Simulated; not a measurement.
# The cost of calculations on YbAg

The system is a crystal of composition YbAg. A relaxation of cell and atoms at the r²SCAN level (8 atoms, 4×4×4 k mesh) finished in 3.0 min, on 8 threads of an Arm Neoverse V1.

Starting cell: 8 atoms, space group Pnma, edges of 8.173, 4.382 and 6.028 Å, angles of 90°, 26.99 Å³ per atom. Relaxations of cell and atoms, run with an electronic-structure code. Settings: a 4×4×4 k mesh; no spin polarisation.
- PBE (plane waves to 420 eV with PAW): 3.0 min on 8 threads of an Intel Xeon Platinum 8259CL (Cascade Lake); relaxed volume 26.10 Å³/atom, no gap
- PBEsol (plane waves to 420 eV with PAW): 75 s on 8 threads of an Arm Neoverse V2; relaxed volume 24.33 Å³/atom, no gap
- r²SCAN (plane waves to 500 eV with PAW): 3.0 min on 8 threads of an Arm Neoverse V1; relaxed volume 25.22 Å³/atom, no gap

No ratio to PBE is drawn for r²SCAN, since the runs differ in hardware and settings.

The r²SCAN run was launched with `dft run input.yaml --threads 8 --pin off --max-ram 14336MiB --backend cpu --events-out ev --progress --plain --runs-dir out`.

Times are wall-clock times, each measured once on a shared host, where other jobs can slow it. The program was a development build of December 2026, and later builds may differ in speed. Results belong to these settings; their convergence is not shown here.
